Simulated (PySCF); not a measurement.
# The cost of calculations on C9H12

C9H12 (SMILES C#CC1CC2CCC2C1) has 21 atoms, and is taken here as neutral and with spin multiplicity 1. An NMR calculation at the HSE06/pcSseg-1 level (213 basis functions) finished in 41 s in PySCF, on 1 thread of an Intel Xeon 6975P-C (Granite Rapids). Every run below took under a minute.

Neighbour distances: C–C 1.20 to 1.54 Å, C–H 1.05 to 1.10 Å. NMR calculations, run with PySCF 2.14.0 (with in-house routines). Settings: pcSseg-1 (213 functions); density fitting. Hardware for each run: 1 thread of an Intel Xeon 6975P-C (Granite Rapids).

| Method | Mean C shielding (ppm) | Mean H shielding (ppm) | HOMO–LUMO gap (eV) | Wall time | Notes |
| --- | --- | --- | --- | --- | --- |
| HSE06 | 138.9 | 29.47 | 7.62 | 41 s | continuum solvent, benzene |
| PBE0 | 139.7 | 29.50 | 8.31 | 31 s | also field gradients |

No ratio is drawn from the two times, since the runs differ in settings.

Each time is the wall time of a single run on a shared host, where other jobs can slow it. Results belong to these settings; their convergence is not shown here.
